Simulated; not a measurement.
# Timings for GeSi2HClF: r²SCAN, CCSD(T) and more

GeSi2HClF (SMILES F[Si]1=[Ge]([Cl])[SiH]1) has 6 atoms, and is taken here as neutral and with spin multiplicity 2. A run at the CCSD(T)/def2-SVP level (105 basis functions) took 20 s, on 2 threads of an Intel Xeon 6975P-C (Granite Rapids). Every run below took under a minute.

Neighbour distances include: Ge–Cl 2.22 Å, Ge–Si 2.38 to 2.43 Å, Si–Si 2.16 Å, Si–F 1.62 Å. Single points, run with an electronic-structure code. Settings: unrestricted. Hardware for each run: 2 threads of an Intel Xeon 6975P-C (Granite Rapids).
- MP2 (def2-TZVPP, 219 functions; 25 frozen orbitals): 22 s; energy −3213.71688 hartree, correlation energy −0.88572 hartree
- CCSD(T) (def2-SVP, 105 functions; 25 frozen orbitals): 20 s; energy −3212.82901 hartree, correlation energy −0.76034 hartree

No cost ratio is given, since the runs differ in settings.

Another geometry was used too. Neighbour distances include: Ge–Cl 2.27 Å, Ge–Si 2.44 to 2.84 Å, Si–Si 2.30 Å, Si–F 1.70 Å. Single point, run with an electronic-structure code. Settings: def2-SVP (105 functions); unrestricted; no search from other starts. r²SCAN-D4 took 4.2 s on 2 threads of an Intel Xeon 6975P-C (Granite Rapids). Result: energy −3215.82370 hartree.

⟨S²⟩ of the unrestricted determinant reaches 1.03, against 0.75 for a pure spin state.

The CCSD(T)/def2-SVP run was launched with `dft run input.yaml --threads 2 --pin off --max-ram 4350MiB --events-out events.jsonl --progress --plain --runs-dir runs`.

Times are wall-clock times, each measured once on a shared host, where other jobs can slow it. The program was a development build of December 2026, and later builds may differ in speed. Unless noted, its times include a search for a lower state from other starts. Results belong to these settings; their convergence is not shown here.
